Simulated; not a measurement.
# CH4BeSi at 3 levels of theory: results, times and hardware

CH4BeSi (SMILES [BeH][CH2][SiH]) has 7 atoms, and is taken here as neutral and with spin multiplicity 1. A run at the CCSD(T)/def2-TZVPP level (148 basis functions) needed 36 s, on 1 thread of an Intel Xeon at 2.5 GHz (Skylake/Cascade Lake). Every run below took under a minute.

Neighbour distances include: Si–C 1.90 Å, Be–C 1.68 Å, Si–H 1.55 Å, C–H 1.11 to 1.12 Å. Single points, run with an electronic-structure code. Each one ran with 1 thread of an Intel Xeon at 2.5 GHz (Skylake/Cascade Lake).
- PBE0 (def2-TZVPD, 138 functions; also forces): 7.5 s; energy −344.49576 hartree, HOMO–LUMO gap 3.89 eV, dipole 1.43 D
- CCSD(T) (def2-TZVPP, 148 functions; 6 frozen orbitals): 36 s; energy −344.13412 hartree, correlation energy −0.41119 hartree

No cost ratio is given, since the runs differ in settings.

Another geometry was used too. Neighbour distances include: Si–C 1.90 Å, Be–C 1.72 Å, Si–H 1.50 Å, C–H 1.10 Å. Single point, run with an electronic-structure code. Settings: def2-SVP (61 functions); no search from other starts. r²SCAN-D4 took 2.4 s on 1 thread of an Intel Xeon at 2.5 GHz (Skylake/Cascade Lake). Result: energy −344.46519 hartree.

The CCSD(T)/def2-TZVPP run was launched with `dft run input.yaml --threads 1 --pin off --max-ram 2610MiB --events-out events.jsonl --progress --plain --runs-dir runs`.

Each time is the wall time of a single run on a host shared with other jobs, which makes it rough. The program was a development build of December 2026, and later builds may differ in speed. Unless noted, its times include a search for a lower state from other starts. The results hold for the settings shown, and need not be converged.
